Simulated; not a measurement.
# The cost of calculations on Ge2Br4

Ge2Br4 has 6 atoms, and is taken here as neutral and with spin multiplicity 1. A run at the RPA@PBE/def2-TZVP level (288 basis functions) took 13 s, on 4 threads of an Arm Neoverse V2, building on an earlier run. Every run below took under a minute.

Neighbour distances: Ge–Br 2.37 to 2.66 Å. Single points, run with an electronic-structure code. Settings: no search from other starts. Each one ran with 4 threads of an Arm Neoverse V2.

| Method | Basis | Energy (hartree) | Correlation energy (hartree) | HOMO–LUMO gap (eV) | Dipole (D) | Wall time | Notes |
| --- | --- | --- | --- | --- | --- | --- | --- |
| PBE-D4 | def2-TZVP (288 functions) | −14448.69567 | – | 3.53 | – | 5.5 s | started from an earlier run |
| revPBE-D4 | def2-TZVP (288 functions) | −14449.66984 | – | 3.58 | – | 6.0 s | started from an earlier run |
| r²SCAN-D4 | def2-TZVP (288 functions) | −14450.76704 | – | 3.89 | – | 13 s | started from an earlier run |
| HF | 6-31G (162 functions) | −14438.41173 | – | 10.10 | – | 4.6 s |  |
| B3LYP-D4 | 6-31G (162 functions) | −14448.85382 | – | 4.72 | – | 7.0 s |  |
| PBE0-D4 | def2-TZVP (288 functions) | −14449.14115 | – | 5.25 | 1.31 | 18 s | started from an earlier run; also forces |
| r²SCAN0-D4 | def2-TZVP (288 functions) | −14450.71798 | – | 5.47 | – | 22 s | started from an earlier run |
| B2PLYP | def2-TZVP (288 functions) | −14448.57026 | – | – | – | 26 s | 54 frozen orbitals; started from an earlier run |
| MP2 | def2-TZVP (288 functions) | −14442.15593 | −1.56528 | – | – | 22 s | 54 frozen orbitals; started from an earlier run |
| RPA@PBE | def2-TZVP (288 functions) | −14442.77901 | −2.30788 | – | – | 13 s | 54 frozen orbitals; started from an earlier run |

At the same numerical settings on the same kind of machine, B3LYP-D4/6-31G took about 1.5 times as long as HF/6-31G. No ratio to HF/6-31G is drawn for the other higher levels, since the runs differ in settings.

The RPA@PBE/def2-TZVP run was launched with `dft run in.yaml --threads 4 --pin off --events-out ev --progress --plain --max-ram 4787MiB`.

Each time is the wall time of a single run on a host shared with other jobs, which makes it rough. The times of the program are those of a development build of December 2026. The results hold for the settings shown, and need not be converged.
